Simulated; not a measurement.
# Timings for AlGeSiH7: r²SCAN, PBE0 and more

AlGeSiH7 (SMILES [AlH3-][SiH+][GeH3]) has 10 atoms, and is taken here as neutral and with spin multiplicity 1. A geometry optimisation at the PBE0-D4/def2-SVP level (103 basis functions) took 2.8 min, on 2 threads of an Arm Neoverse N1. Every run below took under five minutes.

Neighbour distances include: Ge–Si 2.39 Å, Al–Si 2.56 Å, Ge–H 1.50 Å, Si–H 1.49 Å. Single points, computed with an electronic-structure code. Each one ran with 2 threads of an Intel Xeon Platinum 8259CL (Cascade Lake).
- r²SCAN-D4 (def2-SVP, 103 functions; no search from other starts): 1.8 s; energy −2612.53989 hartree, HOMO–LUMO gap 1.89 eV
- HF (STO-3G, 43 functions): 0.28 s; energy −2580.37471 hartree

No ratio is drawn from the two times, since the runs differ in settings.

Neighbour distances at the start include: Ge–Si 2.29 Å, Al–Si 2.31 Å, Ge–H 1.52 to 1.62 Å, Si–H 1.48 Å. Geometry optimisation, run with an electronic-structure code. Settings: def2-SVP (103 functions). PBE0-D4 took 2.8 min on 2 threads of an Arm Neoverse N1. Result: energy −2612.17458 hartree, dipole 0.33 D.

The PBE0-D4/def2-SVP run was launched with `dft run input.yaml --threads 2 --pin off --max-ram 3072MiB --backend cpu --events-out ev --progress --plain --runs-dir out`.

Times are wall-clock times, each measured once on a host shared with other jobs, which makes it rough. The program was a development build of December 2026, and later builds may differ in speed. Unless noted, its times include a search for a lower state from other starts. The results hold for the settings shown, and need not be converged.
